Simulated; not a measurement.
# Timings for CuH2Se: PBE, CCSD(T) and more

CuH2Se (SMILES [Cu+].[SeH2]) has 4 atoms, and is taken here with a charge of +1 and with spin multiplicity 1. A run at the CCSD(T)/def2-TZVPPD level (158 basis functions) took 21 s, on 2 threads of an Intel Xeon Platinum 8488C (Sapphire Rapids). Every run below took under a minute.

Neighbour distances: Se–H 1.48 Å. No bond of normal length joins Cu and H2Se, which come within 3.48 Å. Single points, run with an electronic-structure code. Settings: def2-TZVPPD (158 functions). Each run used 2 threads of an Intel Xeon Platinum 8488C (Sapphire Rapids).
- PBE-D4: 2.0 s; energy −4042.37806 hartree
- r²SCAN-D4: 2.9 s; energy −4042.95125 hartree
- B3LYP-D4: 2.8 s; energy −4043.08063 hartree
- PBE0-D4: 2.7 s; energy −4042.46090 hartree, HOMO–LUMO gap 3.43 eV
- ωB97M-V: 6.5 s; energy −4042.75799 hartree
- CCSD(T) (18 frozen orbitals): 21 s; energy −4040.43760 hartree, correlation energy −0.72188 hartree

On like hardware and at like settings, r²SCAN-D4 took about 1.5 times as long as PBE-D4, ωB97M-V about 3.3 times and CCSD(T) about 11 times.

The CCSD(T) run was launched with `dft run in.yaml --threads 2 --pin off --events-out ev --progress --plain --max-ram 5222MiB`.

Each time is the wall time of a single run on a host shared with other jobs, which makes it rough. The program was a development build of December 2026, and later builds may differ in speed. Unless noted, its times include a search for a lower state from other starts. The results hold for the settings shown, and need not be converged.
